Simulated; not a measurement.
# What HF and r²SCAN cost for ZnBSnSiH3

ZnBSnSiH3 has 7 atoms, and is taken here as neutral and with spin multiplicity 1. A run at the r²SCAN-D4/def2-SVP level (104 basis functions) took 2.8 s, on 2 threads of an Arm Neoverse V2. Every run below took under a minute.

Neighbour distances include: Sn–Si 3.08 Å, B–Sn 2.30 Å, B–Si 1.81 Å, Sn–H 1.93 Å. No bond of normal length joins BSnSiH3 and Zn, which come within 2.53 Å. Single points, run with an electronic-structure code. Each one ran with 2 threads of an Arm Neoverse V2.
- r²SCAN-D4 (def2-SVP, 104 functions; no search from other starts; core potential): 2.8 s; energy −2309.37173 hartree, HOMO–LUMO gap 2.20 eV
- HF (STO-3G, 62 functions): 18 s; energy −8031.97075 hartree

No ratio is drawn from the two times, since the runs differ in settings.

The r²SCAN-D4/def2-SVP run was launched with `dft run input.yaml --threads 2 --pin off --max-ram 4350MiB --events-out events.jsonl --progress --plain --runs-dir runs`.

Times are wall-clock times, each measured once on a host shared with other jobs, which makes it rough. The program was a development build of December 2026, and later builds may differ in speed. Unless noted, its times include a search for a lower state from other starts. Results belong to these settings; their convergence is not shown here.
